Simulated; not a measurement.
C4H5BrF2O: results and run times by method

C4H5BrF2O (SMILES FC(F)(Br)C1COC1) has 13 atoms, and is taken here as neutral and with spin multiplicity 1. A run at the r²SCAN-D4/def2-SVP level (155 basis functions) needed 2.3 s, on 4 threads of an Arm Neoverse V1. Every run below took under ten seconds.

Neighbour distances include: C–Br 1.97 Å, C–F 1.34 Å, C–O 1.43 Å, C–C 1.51 to 1.54 Å. Single points, run with an electronic-structure code. Each run used 4 threads of an Arm Neoverse V1.

Method     Basis                     Energy (hartree)  Wall time  Notes
r²SCAN-D4  def2-SVP (155 functions)  −3003.60244       2.3 s      no search from other starts
HF         STO-3G (58 functions)     −2967.11444       0.28 s

No ratio is drawn from the two times, since the runs differ in settings.

The r²SCAN-D4/def2-SVP run was launched with:
    dft run input.yaml --threads 4 --pin off --max-ram 7830MiB --events-out events.jsonl --progress --plain --runs-dir runs

Times are wall-clock times, each measured once on a host shared with other jobs, which makes it rough. The program was a development build of December 2026, and later builds may differ in speed. Unless noted, its times include a search for a lower state from other starts. The results hold for the settings shown, and need not be converged.
